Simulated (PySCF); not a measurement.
H4Cl4 at 2 levels of theory: results, times and hardware

H4Cl4 (SMILES Cl.Cl.Cl.Cl) has 8 atoms, and is taken here as neutral and with spin multiplicity 1. An NMR calculation at the PBE0/pcSseg-2 level (228 basis functions) finished in 22 s in PySCF, on 1 thread of an Arm Neoverse V2. Every run below took under a minute.

Neighbour distances: Cl–H 1.31 Å. No bond of normal length joins HCl, HCl, HCl and HCl, which come within 2.21 Å. TDDFT calculation with polarisability, run with PySCF 2.14.0 (with in-house routines). Settings: def2-SVPD (140 functions); density fitting. CAM-B3LYP (6 singlets and 2 triplets) took 13 s on 1 thread of an Arm Neoverse V2. Result: lowest singlet excitation 8.39 eV, HOMO–LUMO gap 11.73 eV.

The geometry is the same as above. NMR calculation with field gradients, computed with PySCF 2.14.0 (with in-house routines). Settings: pcSseg-2 (228 functions); density fitting. PBE0 took 22 s on 1 thread of an Arm Neoverse V2. Result: mean H shielding 25.38 ppm, HOMO–LUMO gap 9.84 eV.

Each time is the wall time of a single run on a shared host, where other jobs can slow it. The results hold for the settings shown, and need not be converged.
